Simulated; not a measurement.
# How long does HSE06 take for AgGa26As27?

The system is a supercell of composition AgGa26As27 with a charge of −1 per cell. A run at the HSE06 level (54 atoms, 1×1×1 shifted k mesh) needed 1.8 min, on one NVIDIA H100 GPU and 4 threads of an AMD EPYC 7R13 (Zen 3), building on an earlier run.

Cell: 54 atoms, edges of 12.017 Å, angles of 60°, 22.72 Å³ per atom. Single points with forces, run with an electronic-structure code. Settings: spin-polarised; total moment held. Each one ran with one NVIDIA H100 GPU and 4 threads of an AMD EPYC 7R13 (Zen 3).

| Method | Basis | k mesh | Gap (eV) | Largest force (eV/Å) | Net moment (μB) | Wall time | Notes |
| --- | --- | --- | --- | --- | --- | --- | --- |
| r²SCAN | PAW (an earlier set), 500 eV | 2×2×2 shifted | none | 0.167 | 1.00 | 34 s |  |
| HSE06 | PAW (an earlier set), 420 eV | 1×1×1 shifted | – | 0.401 | – | 1.8 min | started from an earlier run; also populations, field gradients and analysis of states |

No ratio is drawn from the two times, since the runs differ in settings. At one k point in this cell, the results of HSE06 may be off.

Times are wall-clock times, each measured once on a shared host, where other jobs can slow it. Other jobs may have used the GPU too. The program was a development build of December 2026, and later builds may differ in speed. With spin, its times can include a search for a lower state. The results hold for the settings shown, and need not be converged.
